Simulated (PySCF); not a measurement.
# How long does PBE0 take for C7H5NSe?

C7H5NSe (SMILES N#C[Se]c1ccccc1) has 14 atoms, and is taken here as neutral and with spin multiplicity 1. An NMR calculation at the PBE0/pcSseg-2 level (421 basis functions) finished in 4.6 min in PySCF, on 2 threads of an Intel Xeon at 2.5 GHz.

Neighbour distances: C–Se 1.83 to 1.92 Å, C–N 1.15 Å, C–C 1.39 Å, C–H 1.08 Å. NMR calculations, computed with PySCF 2.14.0 (with in-house routines). Settings: pcSseg-2 (421 functions); density fitting. Each one ran with 2 threads of an Intel Xeon at 2.5 GHz.

| Method | Mean C shielding (ppm) | Mean H shielding (ppm) | HOMO–LUMO gap (eV) | Wall time | Notes |
| --- | --- | --- | --- | --- | --- |
| KT3 | 55.3 | 23.98 | 4.09 | 4.7 min |  |
| B97-2 | 48.5 | 23.76 | 5.76 | 5.9 min |  |
| PBE0 | 46.2 | 23.57 | 6.04 | 4.6 min | also field gradients |
| ωB97X-D | 45.0 | 23.66 | 9.57 | 6.9 min |  |

With matching settings and hardware, ωB97X-D took about 1.5 times as long as KT3. No ratio to KT3 is drawn for PBE0, since the runs differ in settings.

Times are wall-clock times, each measured once on a host shared with other jobs, which makes it rough. The results hold for the settings shown, and need not be converged.
